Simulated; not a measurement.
# The cost of calculations on InAlSiH4S

InAlSiH4S has 8 atoms, and is taken here as neutral and with spin multiplicity 1. A run at the r²SCAN-D4/def2-SVP level (100 basis functions) needed 2.1 s, on 2 threads of an Arm Neoverse V2.

Neighbour distances: Si–S 2.19 Å, Al–Si 2.42 Å, S–H 1.32 Å, Si–H 1.54 Å. No bond of normal length joins AlSiH2S, In, H and H, which come within 2.14 Å. Single points, computed with an electronic-structure code. Hardware for each run: 2 threads of an Arm Neoverse V2.

| Method | Basis | Energy (hartree) | HOMO–LUMO gap (eV) | Wall time | Notes |
| --- | --- | --- | --- | --- | --- |
| r²SCAN-D4 | def2-SVP (100 functions) | −1122.24823 | 1.39 | 2.1 s | no search from other starts; core potential |
| HF | STO-3G (58 functions) | −6602.67710 | – | 0.54 s |  |

No cost ratio is given, since the runs differ in settings.

The r²SCAN-D4/def2-SVP run was launched with `dft run input.yaml --threads 2 --pin off --max-ram 4350MiB --events-out events.jsonl --progress --plain --runs-dir runs`.

Each time is the wall time of a single run on a shared host, where other jobs can slow it. The program was a development build of December 2026, and later builds may differ in speed. Unless noted, its times include a search for a lower state from other starts. Results belong to these settings; their convergence is not shown here.
